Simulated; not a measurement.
# Timings for HS2O: PBE, CCSD(T) and more

HS2O has 4 atoms, and is taken here as neutral and with spin multiplicity 2. A run at the CCSD(T)/def2-TZVPP level (129 basis functions) finished in 24 s, on 2 threads of an Arm Neoverse V2.

Neighbour distances: S–S 1.91 Å, S–O 1.64 Å, O–H 0.97 Å. Single points, run with an electronic-structure code. Settings: def2-TZVPP (129 functions); unrestricted. Each run used 2 threads of an Arm Neoverse V2.

| Method | Energy (hartree) | Correlation energy (hartree) | Wall time | Notes |
| --- | --- | --- | --- | --- |
| PBE-D4 | −871.84536 | – | 1.3 s |  |
| r²SCAN-D4 | −872.16371 | – | 3.1 s |  |
| B3LYP-D4 | −872.28792 | – | 1.9 s |  |
| PBE0-D4 | −871.89644 | – | 1.9 s |  |
| ωB97M-V | −872.18368 | – | 6.0 s |  |
| CCSD(T) | −871.16927 | −0.63086 | 24 s | 11 frozen orbitals |

No ratio to PBE-D4 is drawn for the higher levels, because of different settings or searches for a lower state.

The CCSD(T) run was launched with `dft run in.yaml --threads 2 --pin off --events-out ev --progress --plain --max-ram 4352MiB`.

Each time is the wall time of a single run on a shared host, where other jobs can slow it. The times of the program are those of a development build of December 2026. Unless noted, its times include a search for a lower state from other starts. The results hold for the settings shown, and need not be converged.
